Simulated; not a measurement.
# C5H5BrO: results and run times by method

C5H5BrO (SMILES O=C1CC(=CBr)C1) has 12 atoms, and is taken here as neutral and with spin multiplicity 1. A run at the r²SCAN-D4/def2-SVP level (141 basis functions) finished in 2.1 s, on 4 threads of an Arm Neoverse V1. Every run below took under ten seconds.

Neighbour distances: C–Br 1.90 Å, C–O 1.19 Å, C–C 1.32 to 1.52 Å, C–H 1.08 to 1.09 Å. Single points, computed with an electronic-structure code. Each one ran with 4 threads of an Arm Neoverse V1.
- r²SCAN-D4 (def2-SVP, 141 functions; no search from other starts): 2.1 s; energy −2842.19476 hartree
- HF (STO-3G, 53 functions): 0.24 s; energy −2808.38091 hartree

No ratio is drawn from the two times, since the runs differ in settings.

The r²SCAN-D4/def2-SVP run was launched with `dft run input.yaml --threads 4 --pin off --max-ram 7830MiB --events-out events.jsonl --progress --plain --runs-dir runs`.

Each time is the wall time of a single run on a host shared with other jobs, which makes it rough. The program was a development build of December 2026, and later builds may differ in speed. Unless noted, its times include a search for a lower state from other starts. The results hold for the settings shown, and need not be converged.
